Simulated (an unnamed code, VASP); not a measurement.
# In2BiSb at 3 levels of theory: results, times and hardware

The system is a crystal of composition In2BiSb. A run at the HSE06 level (4 atoms, 4×4×4 k mesh) finished in 3.5 min in the unnamed code, on 2 threads of an Arm Neoverse V1.

Cell: 4 atoms, space group P-4m2, edges of 4.713, 4.713 and 6.642 Å, angles of 90°, 36.88 Å³ per atom. Single points with forces and stress, computed with the unnamed code. Settings: a 4×4×4 k mesh; no spin polarisation.
- PBE (plane waves to 420 eV with PAW): 3.6 s on 4 threads of an Arm Neoverse N1; no gap, pressure 1.6 GPa, largest force 0.021 eV/Å
- r²SCAN (plane waves to 500 eV with PAW): 8.0 s on 2 threads of an Arm Neoverse V2; no gap, pressure 0.1 GPa, largest force 0.003 eV/Å
- HSE06 (plane waves to 420 eV with PAW; also bands on a path): 3.5 min on 2 threads of an Arm Neoverse V1; gap 0.02 eV, pressure 0.0 GPa, largest force 0.014 eV/Å

No ratio to PBE is drawn for r²SCAN or HSE06, since the runs differ in hardware and settings.

Starting cell: 4 atoms, space group P-4m2, edges of 4.779, 4.779 and 6.725 Å, angles of 90°, 38.39 Å³ per atom. Relaxation of cell and atoms, computed with VASP 6.6.1. Settings: plane waves to 600 eV with PAW (Bi_d, In_d, Sb); a 6×6×4 k mesh; no spin polarisation; r²SCAN. Result: relaxed volume 36.91 Å³/atom, no gap.

r²SCAN includes a first step with PBE.

The HSE06 run was launched with `dft run input.yaml --threads 2 --pin off --max-ram 2211MiB --backend cpu --events-out ev --progress --plain --runs-dir out`.

Each time is the wall time of a single run on a shared host, where other jobs can slow it. The times of the unnamed code are those of a development build of December 2026. Gaps are read on the k mesh, which can miss the band edges. Results belong to these settings; their convergence is not shown here.
